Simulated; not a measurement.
# C2H3BSi at 2 levels of theory: results, times and hardware

C2H3BSi has 7 atoms, and is taken here as neutral and with spin multiplicity 1. A run at the r²SCAN-D4/def2-SVP level (75 basis functions) needed 1.5 s, on 1 thread of an AMD EPYC 7R43 (Zen 3). Every run below took under ten seconds.

Neighbour distances include: Si–C 1.84 Å, C–C 1.37 Å, B–C 1.46 to 1.51 Å, Si–H 1.49 Å. Single points, computed with an electronic-structure code. Hardware for each run: 1 thread of an AMD EPYC 7R43 (Zen 3).

| Method | Basis | Energy (hartree) | Wall time | Notes |
| --- | --- | --- | --- | --- |
| r²SCAN-D4 | def2-SVP (75 functions) | −391.97505 | 1.5 s | no search from other starts |
| HF | STO-3G (27 functions) | −386.40367 | 0.16 s |  |

No cost ratio is given, since the runs differ in settings.

The r²SCAN-D4/def2-SVP run was launched with `dft run input.yaml --threads 1 --pin off --max-ram 2610MiB --events-out events.jsonl --progress --plain --runs-dir runs`.

Each time is the wall time of a single run on a shared host, where other jobs can slow it. The times of the program are those of a development build of December 2026. Unless noted, its times include a search for a lower state from other starts. Results belong to these settings; their convergence is not shown here.
